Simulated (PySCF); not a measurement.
C4H8Si: results and run times by method

C4H8Si (SMILES C=C[SiH]1CC1) has 13 atoms, and is taken here as neutral and with spin multiplicity 1. A run at the CCSD/3-21G level (65 basis functions) took 16 s in PySCF, on 1 thread of an Intel Xeon at 2.5 GHz (Skylake/Cascade Lake).

Neighbour distances: Si–C 1.87 to 1.89 Å, C–C 1.33 to 1.53 Å, Si–H 1.46 Å, C–H 1.08 Å. Single points, run with PySCF 2.14.0. Each run used 1 thread of an Intel Xeon at 2.5 GHz (Skylake/Cascade Lake).

Method  Basis                     Energy (hartree)  Correlation energy (hartree)  HOMO–LUMO gap (eV)  Dipole (D)  Wall time  Notes
HF      def2-SVP (114 functions)  −444.78790        –                             11.87               0.90        42 s       also forces
B3LYP   6-31G* (95 functions)     −446.66821        –                             5.50                0.52        2.1 min    Cartesian functions; also forces
PBE0    def2-SVP (114 functions)  −446.14440        –                             5.83                0.55        2.7 min    also forces
MP2     6-31+G* (110 functions)   −445.57245        −0.59498                      –                   –           1.9 min    9 frozen orbitals; also forces
CCSD    3-21G (65 functions)      −443.06565        −0.46573                      –                   –           16 s       9 frozen orbitals

No ratio to HF/def2-SVP is drawn for the higher levels, because of different settings or possibly different loads on the hosts. A busy host probably lengthened the run of CCSD/3-21G.

Neighbour distances: Si–C 1.87 to 1.89 Å, C–C 1.33 to 1.53 Å, Si–H 1.46 Å, C–H 1.08 Å. NMR calculations, run with PySCF 2.14.0 (with in-house routines). Settings: pcSseg-1 (132 functions); density fitting. Each one ran with 1 thread of an Intel Xeon Platinum 8488C (Sapphire Rapids).

Method  Mean C shielding (ppm)  Mean H shielding (ppm)  HOMO–LUMO gap (eV)  Wall time  Notes
LDA     110.0                   28.07                   3.72                22 s
PBE0    117.6                   28.65                   5.76                18 s       also field gradients and fields on a grid

No ratio is drawn from the two times, since the runs differ in settings.

The CCSD/3-21G run was launched with:
    OMP_NUM_THREADS=1 python calc.py

Each time is the wall time of a single run on a shared host, where other jobs can slow it. The results hold for the settings shown, and need not be converged.
